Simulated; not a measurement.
# C2H6BN: results and run times by method

C2H6BN (SMILES CN1BC1) has 10 atoms, and is taken here as neutral and with spin multiplicity 1. A run at the CCSD(T)/def2-TZVPP level (208 basis functions) finished in 77 s, on 2 threads of an Arm Neoverse V2. Every run below took under five minutes.

Neighbour distances include: C–N 1.42 to 1.46 Å, B–N 1.34 Å, B–C 1.56 Å, C–H 1.09 to 1.10 Å. Single points, run with an electronic-structure code. Each run used 2 threads of an Arm Neoverse V2.

| Method | Basis | Energy (hartree) | Correlation energy (hartree) | HOMO–LUMO gap (eV) | Dipole (D) | Wall time | Notes |
| --- | --- | --- | --- | --- | --- | --- | --- |
| LDA | def2-TZVPP (208 functions) | −157.96445 | – | 5.21 | – | 1.1 s |  |
| BLYP-D4 | def2-TZVPP (208 functions) | −159.38730 | – | 5.31 | – | 2.1 s |  |
| B97M-V | def2-TZVPP (208 functions) | −159.45172 | – | 5.89 | – | 8.0 s |  |
| r²SCAN-D4 | def2-TZVPP (208 functions) | −159.34947 | – | 5.87 | 1.46 | 4.0 s | also forces |
| HSE06-D4 | def2-TZVPP (208 functions) | −159.24546 | – | 6.73 | – | 2.3 s |  |
| PBE0-D4 | def2-TZVPP (208 functions) | −159.25552 | – | 7.50 | – | 2.2 s |  |
| r²SCANh-D4 | def2-TZVPP (208 functions) | −159.34323 | – | 6.68 | – | 3.8 s |  |
| PBE-QIDH | def2-TZVPP (208 functions) | −159.22447 | – | – | – | 5.5 s | 4 frozen orbitals |
| MP2 | def2-QZVPP (408 functions) | −159.08092 | −0.69052 | – | – | 23 s | 4 frozen orbitals |
| RPA@PBE | def2-TZVPP (208 functions) | −159.42362 | −1.07807 | – | – | 5.5 s | 4 frozen orbitals |
| CCSD(T) | def2-TZVPP (208 functions) | −159.09280 | −0.71005 | – | – | 77 s | 4 frozen orbitals |

On like hardware and at like settings, PBE-QIDH/def2-TZVPP took about 5.0 times as long as LDA/def2-TZVPP, RPA@PBE/def2-TZVPP about 5.0 times and CCSD(T)/def2-TZVPP about 70 times. No ratio to LDA/def2-TZVPP is drawn for r²SCAN-D4/def2-TZVPP or MP2/def2-QZVPP, since the runs differ in settings.

The CCSD(T)/def2-TZVPP run was launched with `dft run in.yaml --threads 2 --pin off --events-out ev --progress --plain --max-ram 4352MiB`.

Each time is the wall time of a single run on a host shared with other jobs, which makes it rough. The program was a development build of December 2026, and later builds may differ in speed. Unless noted, its times include a search for a lower state from other starts. The results hold for the settings shown, and need not be converged.
